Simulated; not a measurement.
# C4H4ClNO2 at 3 levels of theory: results, times and hardware

C4H4ClNO2 (SMILES OCc1ncoc1Cl) has 12 atoms, and is taken here as neutral and with spin multiplicity 1. A run at the CCSD(T)/def2-SVP level (136 basis functions) needed 24 s, on 4 threads of an Arm Neoverse V2.

Neighbour distances include: C–Cl 1.70 Å, C–O 1.36 to 1.41 Å, C–N 1.29 to 1.39 Å, C–C 1.37 to 1.49 Å. Single points, run with an electronic-structure code. Each run used 4 threads of an Arm Neoverse V2.

| Method | Basis | Energy (hartree) | Correlation energy (hartree) | Wall time | Notes |
| --- | --- | --- | --- | --- | --- |
| MP2 | def2-TZVPP (315 functions) | −819.07939 | −1.49117 | 8.1 s | 12 frozen orbitals |
| CCSD(T) | def2-SVP (136 functions) | −818.27840 | −1.26875 | 24 s | 12 frozen orbitals |

No cost ratio is given, since the runs differ in settings.

Another geometry was used too. Neighbour distances include: C–Cl 1.70 Å, C–O 1.34 to 1.40 Å, C–N 1.29 to 1.37 Å, C–C 1.37 to 1.50 Å. Single point, computed with an electronic-structure code. Settings: def2-SVP (136 functions); no search from other starts. r²SCAN-D4 took 1.7 s on 4 threads of an Arm Neoverse V2. Result: energy −819.56389 hartree.

The CCSD(T)/def2-SVP run was launched with `dft run input.yaml --threads 4 --pin off --max-ram 7830MiB --events-out events.jsonl --progress --plain --runs-dir runs`.

Times are wall-clock times, each measured once on a shared host, where other jobs can slow it. The times of the program are those of a development build of December 2026. Unless noted, its times include a search for a lower state from other starts. Results belong to these settings; their convergence is not shown here.
